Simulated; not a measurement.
# Timings for CH4OSe: HF and r²SCAN

CH4OSe (SMILES C[SeH]=O) has 7 atoms, and is taken here as neutral and with spin multiplicity 1. A run at the r²SCAN-D4/def2-SVP level (80 basis functions) took 1.3 s, on 2 threads of an Arm Neoverse V1. Every run below took under ten seconds.

Neighbour distances: Se–O 1.59 Å, C–Se 1.97 Å, Se–H 1.52 Å, C–H 1.08 to 1.09 Å. Single points, computed with an electronic-structure code. Hardware for each run: 2 threads of an Arm Neoverse V1.
- r²SCAN-D4 (def2-SVP, 80 functions; no search from other starts): 1.3 s; energy −2516.75788 hartree
- HF (STO-3G, 32 functions): 0.14 s; energy −2486.92375 hartree

No cost ratio is given, since the runs differ in settings.

The r²SCAN-D4/def2-SVP run was launched with `dft run input.yaml --threads 2 --pin off --max-ram 4350MiB --events-out events.jsonl --progress --plain --runs-dir runs`.

Times are wall-clock times, each measured once on a host shared with other jobs, which makes it rough. The times of the program are those of a development build of December 2026. Unless noted, its times include a search for a lower state from other starts. The results hold for the settings shown, and need not be converged.
